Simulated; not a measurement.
Timings for CH7NOSi: PBE, CCSD(T) and more

CH7NOSi (SMILES C=O.N[SiH3]) has 11 atoms, and is taken here as neutral and with spin multiplicity 1. A run at the CCSD(T)/def2-TZVPPD level (281 basis functions) finished in 2.9 min, on 4 threads of an Arm Neoverse V1. Every run below took under five minutes.

Neighbour distances include: Si–N 1.74 Å, C–O 1.20 Å, Si–H 1.48 to 1.50 Å, N–H 1.01 Å. No bond of normal length joins CH2O and SiNH5, which come within 2.56 Å. Single points, computed with an electronic-structure code. Each run used 4 threads of an Arm Neoverse V1.

Method     Basis                        Energy (hartree)  Correlation energy (hartree)  Wall time  Notes
PBE-D4     def2-TZVPPD (281 functions)  −461.50110        –                             2.3 s
revPBE-D4  def2-TZVPPD (281 functions)  −461.76031        –                             2.3 s
B97M-V     def2-TZVPPD (281 functions)  −461.74718        –                             9.5 s
r²SCAN-D4  def2-TZVPPD (281 functions)  −461.73144        –                             4.3 s
HF         STO-3G (31 functions)        −454.60138        –                             0.10 s
B3LYP-D4   def2-TZVPPD (281 functions)  −461.89811        –                             3.0 s
HSE06-D4   def2-TZVPPD (281 functions)  −461.52092        –                             3.0 s
ωB97M-V    def2-TZVPPD (281 functions)  −461.75838        –                             9.0 s
B2PLYP     def2-TZVPPD (281 functions)  −461.60656        –                             6.5 s      8 frozen orbitals
MP2        def2-QZVPPD (499 functions)  −461.08969        −0.80421                      23 s       8 frozen orbitals
CCSD(T)    def2-TZVPPD (281 functions)  −461.09217        −0.82340                      2.9 min    8 frozen orbitals

With matching settings and hardware, ωB97M-V/def2-TZVPPD took about 4.0 times as long as PBE-D4/def2-TZVPPD, B2PLYP/def2-TZVPPD about 2.9 times and CCSD(T)/def2-TZVPPD about 76 times. No ratio to PBE-D4/def2-TZVPPD is drawn for MP2/def2-QZVPPD, since the runs differ in settings.

The CCSD(T)/def2-TZVPPD run was launched with:
    dft run in.yaml --threads 4 --pin off --events-out ev --progress --plain --max-ram 9574MiB

Times are wall-clock times, each measured once on a host shared with other jobs, which makes it rough. The times of the program are those of a development build of December 2026. Unless noted, its times include a search for a lower state from other starts. Results belong to these settings; their convergence is not shown here.
